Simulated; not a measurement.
# How long does PBE0 take for Be6O5?

Be6O5 has 11 atoms, and is taken here with a charge of −1 and with spin multiplicity 2. A run at the PBE0-D4/def2-TZVPD level (332 basis functions) took 33 s, on 4 threads of an Arm Neoverse V2. Every run below took under a minute.

Neighbour distances: Be–O 1.43 to 1.44 Å, Be–Be 2.06 Å. Single points, computed with an electronic-structure code. Settings: def2-TZVPD (332 functions); unrestricted; no search from other starts. Hardware for each run: 4 threads of an Arm Neoverse V2.
- PBE-D4 (started from an earlier run): 20 s; energy −464.83936 hartree
- PBE0-D4: 33 s; energy −464.85156 hartree

No cost ratio is given, since the runs differ in settings. The highest filled level lies above zero in at least one run, where the extra charge is then held only by the finite basis.

The PBE0-D4 run was launched with `dft run in.yaml --threads 4 --pin off --events-out ev --progress --plain --max-ram 4787MiB`.

Times are wall-clock times, each measured once on a host shared with other jobs, which makes it rough. The program was a development build of December 2026, and later builds may differ in speed. The results hold for the settings shown, and need not be converged.
